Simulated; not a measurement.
# CH3BrSi2 at 3 levels of theory: results, times and hardware

CH3BrSi2 has 7 atoms, and is taken here as neutral and with spin multiplicity 1. A run at the CCSD(T)/def2-SVP level (97 basis functions) needed 20 s, on 1 thread of an AMD EPYC (Zen 3). Every run below took under a minute.

Neighbour distances include: Si–Br 2.24 Å, Si–Si 2.52 Å, Si–C 1.76 to 1.78 Å, Si–H 1.49 to 1.61 Å. Single points, run with an electronic-structure code. Hardware for each run: 1 thread of an AMD EPYC (Zen 3).

| Method | Basis | Energy (hartree) | Correlation energy (hartree) | HOMO–LUMO gap (eV) | Dipole (D) | Wall time | Notes |
| --- | --- | --- | --- | --- | --- | --- | --- |
| PBE0 | def2-TZVPD (207 functions) | −3192.47696 | – | 5.51 | 1.21 | 29 s | also forces |
| MP2 | def2-TZVPP (205 functions) | −3190.56757 | −0.66391 | – | – | 20 s | 20 frozen orbitals |
| CCSD(T) | def2-SVP (97 functions) | −3189.93849 | −0.60236 | – | – | 20 s | 20 frozen orbitals |

No ratio to PBE0/def2-TZVPD is drawn for MP2/def2-TZVPP or CCSD(T)/def2-SVP, since the runs differ in settings.

The CCSD(T)/def2-SVP run was launched with `dft run input.yaml --threads 1 --pin off --max-ram 2610MiB --events-out events.jsonl --progress --plain --runs-dir runs`.

Each time is the wall time of a single run on a host shared with other jobs, which makes it rough. The program was a development build of December 2026, and later builds may differ in speed. Unless noted, its times include a search for a lower state from other starts. Results belong to these settings; their convergence is not shown here.
